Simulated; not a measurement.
C4H11P at 2 levels of theory: results, times and hardware

C4H11P (SMILES CC(C)CP) has 16 atoms, and is taken here as neutral and with spin multiplicity 1. A run at the r²SCAN-D4/def2-SVP level (129 basis functions) took 6.3 s, on 2 threads of an AMD EPYC (Zen 3). Every run below took under ten seconds.

Neighbour distances: C–P 1.87 Å, C–C 1.53 Å, P–H 1.40 Å, C–H 1.09 to 1.10 Å. Single points, run with an electronic-structure code. Each run used 2 threads of an AMD EPYC (Zen 3).

Method     Basis                     Energy (hartree)  Wall time  Notes
r²SCAN-D4  def2-SVP (129 functions)  −500.04117        6.3 s      no search from other starts
HF         STO-3G (40 functions)     −492.95914        0.81 s

No ratio is drawn from the two times, since the runs differ in settings.

The r²SCAN-D4/def2-SVP run was launched with:
    dft run input.yaml --threads 2 --pin off --max-ram 4350MiB --events-out events.jsonl --progress --plain --runs-dir runs

Each time is the wall time of a single run on a host shared with other jobs, which makes it rough. The program was a development build of December 2026, and later builds may differ in speed. Unless noted, its times include a search for a lower state from other starts. The results hold for the settings shown, and need not be converged.
